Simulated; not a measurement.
Timings for MnO3Cl: PBEsol and MP2

MnO3Cl (SMILES [O]=[Mn](=[O])(=[O])[Cl]) has 5 atoms, and is taken here as neutral and with spin multiplicity 3, which need not be its ground state. A run at the MP2/def2-SVP level (91 basis functions) finished in 4.2 s, on 1 thread of an Arm Neoverse V2.

Neighbour distances: Mn–Cl 2.10 Å, Mn–O 1.54 Å. Single point, computed with an electronic-structure code. Settings: def2-SVP (91 functions); unrestricted; no search from other starts. MP2 (13 frozen orbitals) took 4.2 s on 1 thread of an Arm Neoverse V2. Result: energy −1834.09204 hartree, correlation energy −1.04126 hartree.

⟨S²⟩ of the unrestricted determinant reaches 3.37, against 2.00 for a pure spin state.

Neighbour distances: Mn–Cl 2.10 Å, Mn–O 1.54 Å. Single point with forces, run with an electronic-structure code. Settings: def2-SVPD (130 functions); unrestricted. PBEsol-D4 took 30 s on 4 threads of an Intel Xeon Platinum 8488C (Sapphire Rapids). Result: energy −1833.25874 hartree, dipole 0.46 D.

The MP2/def2-SVP run was launched with:
    dft run run.yaml --threads 1 --pin off --max-ram 3480MiB --events-out events.jsonl --progress --plain --runs-dir runs

Times are wall-clock times, each measured once on a host shared with other jobs, which makes it rough. The program was a development build of December 2026, and later builds may differ in speed. Unless noted, its times include a search for a lower state from other starts. The results hold for the settings shown, and need not be converged.
